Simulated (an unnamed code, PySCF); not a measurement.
# What MP2 cost for C2H4ClF

C2H4ClF has 8 atoms, and is taken here with a charge of +1 and with spin multiplicity 2. A run at the MP2/cc-pVDZ level (80 basis functions) needed 1.9 s in PySCF, on 1 thread of an Arm Neoverse V2.

Neighbour distances: C–Cl 1.79 Å, C–F 1.35 Å, C–C 1.50 Å, C–H 1.10 Å. Single point, computed with the unnamed code. Settings: def2-TZVPD (196 functions); unrestricted PBE0. Result: energy −637.99905 hartree.

Another geometry was used too. Neighbour distances: C–Cl 1.78 Å, C–F 1.36 Å, C–C 1.50 Å, C–H 1.09 Å. Single point, computed with PySCF 2.14.0. Settings: cc-pVDZ (80 functions); unrestricted. MP2 (8 frozen orbitals) took 1.9 s on 1 thread of an Arm Neoverse V2. Result: energy −637.20422 hartree, correlation energy −0.57950 hartree.

The MP2/cc-pVDZ run was launched with `OMP_NUM_THREADS=1 python job.py`.

Each time is the wall time of a single run on a host shared with other jobs, which makes it rough. The unnamed code was a development build of December 2026. Results belong to these settings; their convergence is not shown here.
